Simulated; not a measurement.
# Pb3H8O7 at 3 levels of theory: results, times and hardware

Pb3H8O7 has 18 atoms, and is taken here with a charge of +1 and with spin multiplicity 2. A run at the PBE0-D4/def2-SVP level (216 basis functions) finished in 49 s, on 4 threads of an Arm Neoverse N1. Every run below took under five minutes.

Neighbour distances: Pb–Pb 3.53 Å, Pb–O 2.21 to 2.34 Å, O–H 0.97 to 1.08 Å. No bond of normal length joins Pb3H6O6 and H2O, which come within 1.42 Å. Single points, run with an electronic-structure code. Settings: def2-SVP (216 functions); unrestricted; no search from other starts; core potential. Hardware for each run: 4 threads of an Arm Neoverse N1.

| Method | Energy (hartree) | Wall time | Notes |
| --- | --- | --- | --- |
| PBE-D4 | −1109.11720 | 24 s | started from an earlier run |
| PBE0-D4 | −1108.96535 | 49 s |  |
| r²SCAN0-D4 | −1109.24974 | 70 s | started from an earlier run |

No ratio to PBE-D4 is drawn for PBE0-D4 or r²SCAN0-D4, because of different settings or a start from an earlier run.

The PBE0-D4 run was launched with `dft run in.yaml --threads 4 --pin off --events-out ev --progress --plain --max-ram 6963MiB`.

Each time is the wall time of a single run on a shared host, where other jobs can slow it. The times of the program are those of a development build of December 2026. The results hold for the settings shown, and need not be converged.
